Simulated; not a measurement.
# How long does r²SCAN take for C2H2SSi?

C2H2SSi (SMILES [SiH2]C#C[S-]) has 6 atoms, and is taken here with a charge of −1 and with spin multiplicity 2. A run at the r²SCAN-D4/def2-SVPD level (107 basis functions) finished in 5.1 s, on 2 threads of an Intel Xeon at 2.5 GHz (Skylake/Cascade Lake).

Neighbour distances: C–S 1.63 Å, Si–C 1.78 Å, C–C 1.23 Å, Si–H 1.47 Å. Single points, computed with an electronic-structure code. Settings: unrestricted. Hardware for each run: 2 threads of an Intel Xeon at 2.5 GHz (Skylake/Cascade Lake).

| Method | Basis | Energy (hartree) | Wall time | Notes |
| --- | --- | --- | --- | --- |
| r²SCAN-D4 | def2-SVPD (107 functions) | −764.71708 | 5.1 s | no search from other starts |
| HF | STO-3G (30 functions) | −754.48934 | 0.49 s |  |

No ratio is drawn from the two times, since the runs differ in settings. The highest filled level lies above zero in at least one run, where the extra charge is then held only by the finite basis.

The r²SCAN-D4/def2-SVPD run was launched with `dft run input.yaml --threads 2 --pin off --max-ram 4350MiB --events-out events.jsonl --progress --plain --runs-dir runs`.

Each time is the wall time of a single run on a shared host, where other jobs can slow it. The program was a development build of December 2026, and later builds may differ in speed. Unless noted, its times include a search for a lower state from other starts. Results belong to these settings; their convergence is not shown here.
